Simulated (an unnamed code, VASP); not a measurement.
# ScB15N16 at 3 levels of theory: results, times and hardware

The system is a supercell of composition ScB15N16 with a charge of −1 per cell. A run at the HSE06 level (32 atoms, 1×1×1 shifted k mesh) needed 13 s in the unnamed code, on 8 threads of an Intel Xeon 6975P-C (Granite Rapids), building on an earlier run.

Cell: 32 atoms, edges of 6.277 Å, angles of 109.5°, 5.95 Å³ per atom. Single points with forces, run with the unnamed code. Settings: a 1×1×1 shifted k mesh; spin-polarised; total moment held. Hardware for each run: 8 threads of an Intel Xeon 6975P-C (Granite Rapids).

| Method | Basis | Gap (eV) | Largest force (eV/Å) | Net moment (μB) | Wall time | Notes |
| --- | --- | --- | --- | --- | --- | --- |
| PBE | PAW (an earlier set), 550 eV | 0.32 | 0.006 | 1.00 | 1.7 s |  |
| r²SCAN | PAW (an earlier set), 500 eV | 0.64 | 0.185 | 1.00 | 3.3 s |  |
| HSE06 | PAW (an earlier set), 420 eV | 1.84 | 0.240 | 1.00 | 13 s | started from an earlier run; also populations, field gradients and analysis of states |

No ratio to PBE is drawn for r²SCAN or HSE06, since the runs differ in settings. At one k point in this cell, the results of HSE06 may be off.

The cell is the same as above. Single points with forces, stress and populations, computed with VASP 6.6.1. Settings: a 1×1×1 shifted k mesh; spin-polarised; total moment held.

| Method | Basis | Largest force (eV/Å) | Net moment (μB) | Hardware | Notes |
| --- | --- | --- | --- | --- | --- |
| PBE | PAW (B, N, Sc_sv), 520 eV | 0.095 | 1.00 | 1 MPI rank, Intel Xeon (Emerald Rapids) | symmetry off |
| r²SCAN | PAW (B, N, Sc_sv), 580 eV | 0.156 | 1.00 | 1 MPI rank, AMD EPYC (Zen 5) | symmetry off; also fields on a grid |
| HSE06 | PAW (B, N, Sc_sv), 520 eV | 0.258 | 1.00 | 1 MPI rank, Intel Xeon Platinum 8259CL (Cascade Lake) | PRECFOCK = Fast; also field gradients |

The HSE06 (unnamed code) run was launched with `dft run input.yaml --threads 8 --pin off --max-ram 19783MiB --backend cpu --events-out ev --progress --plain --runs-dir out`.

Each time is the wall time of a single run on a host shared with other jobs, which makes it rough. The unnamed code was a development build of December 2026, and later builds may differ in speed. With spin, its times can include a search for a lower state. Gaps lie between the cell's highest filled and lowest empty level on the k mesh. The 1×1×1 mesh is coarse, and a denser one would cost more. Results belong to these settings; their convergence is not shown here.
